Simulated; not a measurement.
# What r²SCAN and HSE06 cost for YW23S47

The system is a supercell of composition YW23S47. A run at the HSE06 level (71 atoms, 1×1×1 shifted k mesh) finished in 2.1 min, on one NVIDIA H100 GPU and 4 threads of an AMD EPYC 7R13 (Zen 3). Every run below took under five minutes.

Cell: 71 atoms, edges of 10.833, 10.833 and 12.165 Å, angles of 90°, 90° and 120°, 17.41 Å³ per atom. Single points with forces, run with an electronic-structure code. Settings: a 1×1×1 shifted k mesh; spin-polarised; total moment held. Each one ran with one NVIDIA H100 GPU and 4 threads of an AMD EPYC 7R13 (Zen 3).

| Method | Basis | Gap (eV) | Largest force (eV/Å) | Net moment (μB) | Wall time |
| --- | --- | --- | --- | --- | --- |
| r²SCAN | PAW (an earlier set), 500 eV | 0.26 | 0.303 | 1.00 | 19 s |
| HSE06 | PAW (an earlier set), 420 eV | – | 0.822 | – | 2.1 min |

No cost ratio is given, since the runs differ in settings. At one k point in this cell, the results of HSE06 may be off.

Times are wall-clock times, each measured once on a shared host, where other jobs can slow it. Other jobs may have used the GPU too. The program was a development build of December 2026, and later builds may differ in speed. With spin, its times can include a search for a lower state. Gaps lie between the cell's highest filled and lowest empty level on the k mesh. Results belong to these settings; their convergence is not shown here.
